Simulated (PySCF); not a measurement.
# The cost of calculations on GeHF3

The system is GeHF3 in a periodic box. A run at the G₀W₀@PBE0 level (5 atoms, 1×1×1 k mesh) needed 25 s in PySCF, on 2 threads of an Intel Xeon at 2.7 GHz, building on an earlier run. Every run below took under a minute.

Cell: 5 atoms, edges of 12.000 Å, angles of 90°. Single points, run with PySCF 2.14.0. Settings: Gaussian basis def2-svp (all-electron); a 1×1×1 k mesh; no spin polarisation; integrals read from an earlier run. Each one ran with 2 threads of an Intel Xeon at 2.7 GHz.
- RPA@PBE (12 frozen bands; time includes a second solve with a finite-size correction): 40 s; correlation energy −6.040 eV/atom
- G₀W₀@PBE0 (12 frozen bands): 25 s; gap 16.66 eV

No ratio is drawn from the two times, because of a start from an earlier run. The 16.66 eV of G₀W₀@PBE0 is a quasiparticle gap; its starting point has 10.97 eV.

The G₀W₀@PBE0 run was launched with `OMP_NUM_THREADS=2 python -u run.py > log`.

Each time is the wall time of a single run on a host shared with other jobs, which makes it rough. Gaps lie between the cell's highest filled and lowest empty level on the k mesh. The results hold for the settings shown, and need not be converged.
